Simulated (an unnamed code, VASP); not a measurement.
# Timings for BeOsSe3: r²SCAN

The system is a crystal of composition BeOsSe3. A run at the r²SCAN level (5 atoms, 12×12×4 k mesh) needed 20 s in the unnamed code, on 1 thread of an AMD EPYC 9R45 (Zen 5).

Starting cell: 5 atoms, space group P3m1, edges of 3.150, 3.150 and 10.742 Å, angles of 90°, 90° and 120°, 18.47 Å³ per atom. Relaxation of cell and atoms, computed with VASP 6.6.1. Further output: populations. Settings: plane waves to 600 eV with PAW (Be, Os, Se); a 6×6×2 k mesh; spin-polarised; PBE. Result: relaxed volume 19.17 Å³/atom, no gap.

Another cell: 5 atoms, space group P3m1, edges of 3.405, 3.405 and 10.542 Å, angles of 90°, 90° and 120°, 21.17 Å³ per atom. Single point with forces and stress, run with the unnamed code. Settings: plane waves to 500 eV with PAW; a 12×12×4 k mesh; no spin polarisation. r²SCAN took 20 s on 1 thread of an AMD EPYC 9R45 (Zen 5). Result: no gap, pressure −1.4 GPa, largest force 0.373 eV/Å.

The r²SCAN run was launched with `dft run input.yaml --threads 1 --pin off --max-ram 2560MiB --backend cpu --events-out ev --progress --plain --runs-dir out`.

Each time is the wall time of a single run on a shared host, where other jobs can slow it. The unnamed code was a development build of December 2026, and later builds may differ in speed. Results belong to these settings; their convergence is not shown here.
